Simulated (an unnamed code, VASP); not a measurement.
# NbAgN2: results and run times by method

The system is a crystal of composition NbAgN2. A relaxation of cell and atoms at the r²SCAN+rVV10 level (4 atoms, 8×8×8 k mesh) finished in 3.0 min in the unnamed code, on 2 threads of an Intel Xeon at 2.5 GHz (Skylake/Cascade Lake).

Starting cell: 4 atoms, space group R3m, edges of 5.918 Å, angles of 33.8°, 14.28 Å³ per atom. Relaxation of cell and atoms, run with the unnamed code. Further output: fields on a grid. Settings: plane waves to 500 eV with PAW; an 8×8×8 k mesh; no spin polarisation. r²SCAN+rVV10 took 3.0 min on 2 threads of an Intel Xeon at 2.5 GHz (Skylake/Cascade Lake). Result: relaxed volume 14.60 Å³/atom, gap 0.58 eV.

Another cell: 8 atoms, space group R3m, edges of 5.905, 11.810 and 5.904 Å, angles of 33.9°, 14.26 Å³ per atom. Single point with forces and stress, run with VASP 6.6.1. Settings: plane waves to 600 eV with PAW (Ag, N, Nb_sv); a 6×4×6 k mesh; no spin polarisation; PBEsol. Result: no gap, pressure −0.3 GPa, largest force 0.035 eV/Å.

The r²SCAN+rVV10 run was launched with `dft run input.yaml --threads 2 --pin off --max-ram 2211MiB --backend cpu --events-out ev --progress --plain --runs-dir out`.

Times are wall-clock times, each measured once on a shared host, where other jobs can slow it. The unnamed code was a development build of December 2026, and later builds may differ in speed. Gaps are read on the k mesh, which can miss the band edges. Results belong to these settings; their convergence is not shown here.
